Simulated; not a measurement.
# How long does CCSD(T) take for AsS3?

AsS3 has 4 atoms, and is taken here as neutral and with spin multiplicity 4, which need not be its ground state. A run at the CCSD(T)/def2-TZVP level (159 basis functions) took 1.8 min, on 4 threads of an Arm Neoverse V1, building on an earlier run. Every run below took under five minutes.

Neighbour distances: As–S 2.07 to 2.71 Å, S–S 1.93 Å. Single points, run with an electronic-structure code. Settings: unrestricted; no search from other starts. Hardware for each run: 4 threads of an Arm Neoverse V1.

| Method | Basis | Energy (hartree) | Correlation energy (hartree) | Wall time | Notes |
| --- | --- | --- | --- | --- | --- |
| PBE-D4 | def2-TZVP (159 functions) | −3429.64865 | – | 2.4 s | started from an earlier run |
| revPBE-D4 | def2-TZVP (159 functions) | −3430.10557 | – | 2.4 s | started from an earlier run |
| r²SCAN-D4 | def2-TZVP (159 functions) | −3430.38907 | – | 6.5 s | started from an earlier run |
| HF | STO-3G (45 functions) | −3388.76968 | – | 0.35 s |  |
| CAM-B3LYP-D4 | def2-TZVP (159 functions) | −3430.61690 | – | 5.0 s | started from an earlier run |
| HSE06-D4 | def2-TZVP (159 functions) | −3429.76809 | – | 3.9 s | started from an earlier run |
| PBE0-D4 | def2-TZVP (159 functions) | −3429.78702 | – | 4.3 s | started from an earlier run |
| B2PLYP | def2-TZVP (159 functions) | −3429.71737 | – | 7.0 s | 24 frozen orbitals; started from an earlier run |
| RPA@PBE | def2-TZVP (159 functions) | −3427.92793 | −1.19261 | 3.5 s | 24 frozen orbitals; started from an earlier run |
| CCSD(T) | def2-TZVP (159 functions) | −3427.61722 | −0.80275 | 1.8 min | 24 frozen orbitals; started from an earlier run |

No ratio to PBE-D4/def2-TZVP is drawn for the higher levels, because of different settings or a start from an earlier run. ⟨S²⟩ of the unrestricted determinant reaches 4.13, against 3.75 for a pure spin state. The T1 diagnostic reaches 0.048, so coupled cluster is less dependable here than usual.

The CCSD(T)/def2-TZVP run was launched with `dft run in.yaml --threads 4 --pin off --events-out ev --progress --plain --max-ram 3916MiB`.

Each time is the wall time of a single run on a host shared with other jobs, which makes it rough. The program was a development build of December 2026, and later builds may differ in speed. Results belong to these settings; their convergence is not shown here.
